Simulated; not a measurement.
# Be2B at 2 levels of theory: results, times and hardware

The system is a crystal of composition Be2B. A run at the r²SCAN level (3 atoms, 22×22×22 k mesh) finished in 54 s, on 1 thread of an AMD EPYC 9R45 (Zen 5).

Cell: 3 atoms, space group Immm, edges of 3.365 Å, angles of 134.5°, 120.1° and 78.3°, 7.60 Å³ per atom. Single points with forces, stress, bands on a path, DOS, Bader charges, populations and fields on a grid, computed with an electronic-structure code. Settings: a 22×22×22 k mesh; no spin polarisation. Hardware for each run: 1 thread of an AMD EPYC 9R45 (Zen 5).
- PBE (plane waves to 420 eV with PAW): 37 s; no gap, pressure 0.0 GPa, largest force 0.000 eV/Å
- r²SCAN (plane waves to 500 eV with PAW): 54 s; no gap, pressure 0.1 GPa, largest force 0.025 eV/Å

No cost ratio is given, since the runs differ in settings.

The r²SCAN run was launched with `dft run input.yaml --threads 1 --pin off --max-ram 2560MiB --backend cpu --events-out ev --progress --plain --runs-dir out`.

Each time is the wall time of a single run on a host shared with other jobs, which makes it rough. The times of the program are those of a development build of December 2026. The results hold for the settings shown, and need not be converged.
